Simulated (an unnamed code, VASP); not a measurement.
# Timings for LuCuSe2: PBE, HSE06 and more

The system is a crystal of composition LuCuSe2. A run at the HSE06 level (4 atoms, 6×6×4 k mesh) needed 2.9 min in the unnamed code, on 4 threads of an Arm Neoverse V1.

Cell: 4 atoms, space group P3m1, edges of 4.017, 4.017 and 6.364 Å, angles of 90°, 90° and 120°, 22.23 Å³ per atom. Single points with forces and stress, run with the unnamed code. Settings: a 6×6×4 k mesh; no spin polarisation.

| Method | Basis | Gap (eV) | Pressure (GPa) | Largest force (eV/Å) | Wall time | Hardware | Notes |
| --- | --- | --- | --- | --- | --- | --- | --- |
| PBE | PAW, 420 eV | 1.13 | 1.6 | 0.064 | 4.9 s | 4 threads, Arm Neoverse N1 |  |
| r²SCAN | PAW, 500 eV | 1.43 | 0.0 | 0.001 | 15 s | 2 threads, Arm Neoverse V1 |  |
| HSE06 | PAW, 420 eV | 2.08 | 1.5 | 0.107 | 2.9 min | 4 threads, Arm Neoverse V1 | also bands on a path |
| PBE0 | PAW, 420 eV | 2.74 | 1.4 | 0.104 | 4.9 min | 2 threads, Arm Neoverse V2 | also bands on a path and fields on a grid |

No ratio to PBE is drawn for r²SCAN, HSE06 or PBE0, since the runs differ in hardware and settings. From PBE to HSE06 the gap goes from 1.13 to 2.08 eV.

Another cell: 4 atoms, space group P3m1, edges of 4.013, 4.013 and 6.353 Å, angles of 90°, 90° and 120°, 22.15 Å³ per atom. Single points with forces and stress, run with VASP 6.6.1. Settings: no spin polarisation.

| Method | Basis | k mesh | Gap (eV) | Pressure (GPa) | Largest force (eV/Å) | Hardware | Notes |
| --- | --- | --- | --- | --- | --- | --- | --- |
| PBE | PAW (Cu, Lu, Se), 520 eV | 5×5×3 | 1.21 | 2.4 | 0.157 | 1 MPI rank, Intel Xeon Platinum 8488C (Sapphire Rapids) | also fields on a grid |
| r²SCAN | PAW (Cu, Lu, Se), 660 eV | 6×6×4 | 1.45 | 0.7 | 0.120 | 1 MPI rank, AMD EPYC (Zen 5) | also fields on a grid |
| r²SCANh | PAW (Cu, Lu, Se), 580 eV | 3×3×2 | 2.32 | 1.1 | 0.130 | 1 MPI rank, AMD EPYC (Zen 5) |  |

Starting cell: 4 atoms, space group P3m1, edges of 4.016, 4.016 and 6.343 Å, angles of 90°, 90° and 120°, 22.15 Å³ per atom. Relaxations at fixed volume, computed with the unnamed code. Settings: an 8×8×4 k mesh; no spin polarisation. Hardware for each run: 4 threads of an Arm Neoverse V1.

| Method | Basis | Gap (eV) | Wall time |
| --- | --- | --- | --- |
| revPBE-D4 | PAW, 420 eV | 1.14 | 24 s |
| r²SCAN-D3(BJ)-ATM | PAW, 500 eV | 1.41 | 64 s |

No ratio is drawn from the two times, since the runs differ in settings.

The HSE06 run was launched with `dft run input.yaml --threads 4 --pin off --max-ram 4608MiB --backend cpu --events-out ev --progress --plain --runs-dir out`.

Times are wall-clock times, each measured once on a shared host, where other jobs can slow it. The unnamed code was a development build of December 2026, and later builds may differ in speed. Gaps are read on the k mesh, which can miss the band edges. Results belong to these settings; their convergence is not shown here.
